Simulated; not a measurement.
# CH5BOSi: results and run times by method

CH5BOSi has 9 atoms, and is taken here as neutral and with spin multiplicity 1. A run at the CCSD(T)/def2-TZVPP level (205 basis functions) took 63 s, on 2 threads of an Arm Neoverse V2. Every run below took under five minutes.

Neighbour distances include: Si–O 1.66 Å, Si–C 1.91 Å, B–C 1.53 Å, O–H 0.96 Å. Single points, run with an electronic-structure code. Settings: def2-TZVPP (205 functions). Each run used 2 threads of an Arm Neoverse V2.

| Method | Energy (hartree) | Correlation energy (hartree) | HOMO–LUMO gap (eV) | Wall time | Notes |
| --- | --- | --- | --- | --- | --- |
| PBE-D4 | −430.41292 | – | – | 2.0 s |  |
| r²SCAN-D4 | −430.62974 | – | – | 4.1 s |  |
| B3LYP-D4 | −430.78165 | – | – | 2.7 s |  |
| PBE0-D4 | −430.45174 | – | 4.63 | 2.9 s |  |
| ωB97M-V | −430.66205 | – | – | 9.0 s |  |
| CCSD(T) | −430.00591 | −0.68347 | – | 63 s | 8 frozen orbitals |

At the same numerical settings on the same kind of machine, r²SCAN-D4 took about 2.0 times as long as PBE-D4, ωB97M-V about 4.5 times and CCSD(T) about 31 times.

The CCSD(T) run was launched with `dft run in.yaml --threads 2 --pin off --events-out ev --progress --plain --max-ram 4352MiB`.

Each time is the wall time of a single run on a host shared with other jobs, which makes it rough. The program was a development build of December 2026, and later builds may differ in speed. Unless noted, its times include a search for a lower state from other starts. Results belong to these settings; their convergence is not shown here.
